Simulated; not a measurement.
# What HF and r²SCAN cost for C5H9NS

C5H9NS (SMILES C1=NCCSCC1) has 16 atoms, and is taken here as neutral and with spin multiplicity 1. A run at the r²SCAN-D4/def2-SVP level (147 basis functions) needed 2.1 s, on 4 threads of an Arm Neoverse V2. Every run below took under ten seconds.

Neighbour distances: C–S 1.82 Å, C–N 1.25 to 1.43 Å, C–C 1.51 to 1.53 Å, C–H 1.09 to 1.10 Å. Single points, run with an electronic-structure code. Each run used 4 threads of an Arm Neoverse V2.
- r²SCAN-D4 (def2-SVP, 147 functions; no search from other starts): 2.1 s; energy −648.37545 hartree
- HF (STO-3G, 48 functions): 0.18 s; energy −639.16733 hartree

No ratio is drawn from the two times, since the runs differ in settings.

The r²SCAN-D4/def2-SVP run was launched with `dft run input.yaml --threads 4 --pin off --max-ram 7830MiB --events-out events.jsonl --progress --plain --runs-dir runs`.

Times are wall-clock times, each measured once on a shared host, where other jobs can slow it. The times of the program are those of a development build of December 2026. Unless noted, its times include a search for a lower state from other starts. The results hold for the settings shown, and need not be converged.
